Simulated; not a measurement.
# What PBE and CCSD(T) cost for C2H5ClO2Si

C2H5ClO2Si (SMILES Cl[SiH2]OC1CO1) has 11 atoms, and is taken here as neutral and with spin multiplicity 1. A run at the CCSD(T)/def2-TZVPP level (278 basis functions) finished in 5.0 min, on 4 threads of an Arm Neoverse V1. Every run below took under ten minutes.

Neighbour distances include: Si–Cl 2.05 Å, Si–O 1.64 Å, C–O 1.38 to 1.43 Å, C–C 1.45 Å. Single points, computed with an electronic-structure code. Hardware for each run: 4 threads of an Arm Neoverse V1.

| Method | Basis | Energy (hartree) | Correlation energy (hartree) | HOMO–LUMO gap (eV) | Dipole (D) | Wall time | Notes |
| --- | --- | --- | --- | --- | --- | --- | --- |
| PBE-D4 | def2-TZVPP (278 functions) | −978.93483 | – | 6.34 | 1.62 | 3.2 s | also forces |
| r²SCAN-D4 | def2-TZVPP (278 functions) | −979.35303 | – | 7.12 | 1.70 | 6.0 s | also forces |
| PBE0-D4 | def2-TZVPP (278 functions) | −979.00650 | – | 8.85 | – | 4.0 s |  |
| ωB97M-V | def2-TZVPP (278 functions) | −979.40652 | – | 12.98 | 1.73 | 15 s | also forces |
| ωB97X-V | def2-TZVPP (278 functions) | −979.34227 | – | 13.37 | – | 10 s |  |
| B2PLYP | def2-TZVPP (278 functions) | −979.10847 | – | – | – | 7.0 s | 14 frozen orbitals |
| MP2 | def2-QZVPP (518 functions) | −978.19607 | −1.18904 | – | – | 30 s | 14 frozen orbitals |
| CCSD(T) | def2-TZVPP (278 functions) | −978.16448 | −1.19017 | – | – | 5.0 min | 14 frozen orbitals |

At the same numerical settings on the same kind of machine, r²SCAN-D4/def2-TZVPP took about 1.9 times as long as PBE-D4/def2-TZVPP, and ωB97M-V/def2-TZVPP about 4.6 times. No ratio to PBE-D4/def2-TZVPP is drawn for the other higher levels, since the runs differ in settings.

The CCSD(T)/def2-TZVPP run was launched with `dft run in.yaml --threads 4 --pin off --events-out ev --progress --plain --max-ram 10444MiB`.

Each time is the wall time of a single run on a shared host, where other jobs can slow it. The program was a development build of December 2026, and later builds may differ in speed. Unless noted, its times include a search for a lower state from other starts. Results belong to these settings; their convergence is not shown here.
